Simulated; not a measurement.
# The cost of calculations on VH3O4

VH3O4 has 8 atoms, and is taken here as neutral and with spin multiplicity 1. A run at the CCSD(T)/def2-TZVP level (187 basis functions) took 1.7 min, on 4 threads of an Arm Neoverse V2, building on an earlier run. Every run below took under five minutes.

Neighbour distances: V–O 1.56 to 2.04 Å, O–O 1.47 Å, V–H 1.61 Å, O–H 0.97 to 0.98 Å. Single points, computed with an electronic-structure code. Settings: def2-TZVP (187 functions); no search from other starts; started from an earlier run. Each run used 4 threads of an Arm Neoverse V2.

| Method | Energy (hartree) | Correlation energy (hartree) | HOMO–LUMO gap (eV) | Wall time | Notes |
| --- | --- | --- | --- | --- | --- |
| LDA | −1242.62416 | – | 3.20 | 1.0 s |  |
| BLYP-D4 | −1246.90742 | – | 3.31 | 1.9 s |  |
| B97M-V | −1246.53673 | – | 3.91 | 6.5 s |  |
| r²SCAN-D4 | −1246.70690 | – | 3.74 | 3.4 s |  |
| PBE0-D4 | −1246.31077 | – | 6.14 | 2.4 s |  |
| r²SCAN0-D4 | −1246.56985 | – | 6.46 | 4.2 s |  |
| ωB97M-V | −1246.67751 | – | 10.94 | 8.0 s |  |
| B2PLYP | −1246.49490 | – | – | 4.3 s | 9 frozen orbitals |
| RPA@PBE | −1246.15503 | −2.22122 | – | 3.8 s | 9 frozen orbitals |
| CCSD(T) | −1245.62182 | −1.56355 | – | 1.7 min | 9 frozen orbitals |

No ratio to LDA is drawn for the higher levels, because of a start from an earlier run.

The CCSD(T) run was launched with `dft run in.yaml --threads 4 --pin off --events-out ev --progress --plain --max-ram 3916MiB`.

Each time is the wall time of a single run on a host shared with other jobs, which makes it rough. The times of the program are those of a development build of December 2026. The results hold for the settings shown, and need not be converged.
